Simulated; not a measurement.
How long does CCSD(T) take for NbN2H3F2?

NbN2H3F2 (SMILES [NH]=[Nb]([NH2])([F])[F]) has 8 atoms, and is taken here as neutral and with spin multiplicity 3, which need not be its ground state. A run at the CCSD(T)/def2-SVP level (102 basis functions) finished in 89 s, on 2 threads of an Arm Neoverse V1.

Neighbour distances: Nb–F 1.88 Å, Nb–N 1.95 to 2.00 Å, N–H 1.02 to 1.03 Å. Single points, computed with an electronic-structure code. Settings: unrestricted; core potential. Each one ran with 2 threads of an Arm Neoverse V1.

Method   Basis                       Energy (hartree)  Correlation energy (hartree)  Wall time  Notes
MP2      def2-TZVPP (222 functions)  −367.47403        −1.30752                      31 s       4 frozen orbitals
CCSD(T)  def2-SVP (102 functions)    −366.76979        −1.01357                      89 s       4 frozen orbitals

No cost ratio is given, since the runs differ in settings.

Another geometry was used too. Neighbour distances: Nb–F 1.88 Å, Nb–N 1.74 to 1.95 Å, N–H 1.01 to 1.02 Å. Single point, computed with an electronic-structure code. Settings: def2-TZVPD (221 functions); unrestricted; core potential. PBE0 took 47 s on 2 threads of an Arm Neoverse V1. Result: energy −367.83103 hartree.

Another geometry was used too. Neighbour distances: Nb–F 1.80 Å, Nb–N 1.85 to 2.10 Å, N–H 1.02 Å. Single point, run with an electronic-structure code. Settings: def2-SVP (102 functions); unrestricted; no search from other starts; core potential. r²SCAN-D4 took 6.0 s on 2 threads of an Arm Neoverse V1. Result: energy −367.68429 hartree.

The CCSD(T)/def2-SVP run was launched with:
    dft run input.yaml --threads 2 --pin off --max-ram 5220MiB --events-out events.jsonl --progress --plain --runs-dir runs

Each time is the wall time of a single run on a host shared with other jobs, which makes it rough. The times of the program are those of a development build of December 2026. Unless noted, its times include a search for a lower state from other starts. The results hold for the settings shown, and need not be converged.
